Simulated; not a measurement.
# CH2ClTe at 6 levels of theory: results, times and hardware

CH2ClTe has 5 atoms, and is taken here with a charge of −1 and with spin multiplicity 1. A run at the CCSD(T)/def2-TZVPPD level (181 basis functions) needed 32 s, on 2 threads of an Arm Neoverse V2. Every run below took under a minute.

Neighbour distances: C–Te 2.14 Å, C–Cl 1.83 Å, C–H 1.09 Å. Single points, computed with an electronic-structure code. Settings: def2-TZVPPD (181 functions); core potential. Hardware for each run: 2 threads of an Arm Neoverse V2.
- PBE-D4: 2.7 s; energy −767.37738 hartree
- r²SCAN-D4: 6.0 s; energy −767.66959 hartree
- B3LYP-D4: 3.6 s; energy −767.73670 hartree
- PBE0-D4: 3.4 s; energy −767.43455 hartree, HOMO–LUMO gap 3.68 eV
- ωB97M-V: 13 s; energy −767.54796 hartree
- CCSD(T) (10 frozen orbitals): 32 s; energy −766.46702 hartree, correlation energy −0.86946 hartree

At the same numerical settings on the same kind of machine, r²SCAN-D4 took about 2.3 times as long as PBE-D4, ωB97M-V about 4.7 times and CCSD(T) about 12 times.

The CCSD(T) run was launched with `dft run in.yaml --threads 2 --pin off --events-out ev --progress --plain --max-ram 4352MiB`.

Each time is the wall time of a single run on a host shared with other jobs, which makes it rough. The times of the program are those of a development build of December 2026. Unless noted, its times include a search for a lower state from other starts. Results belong to these settings; their convergence is not shown here.
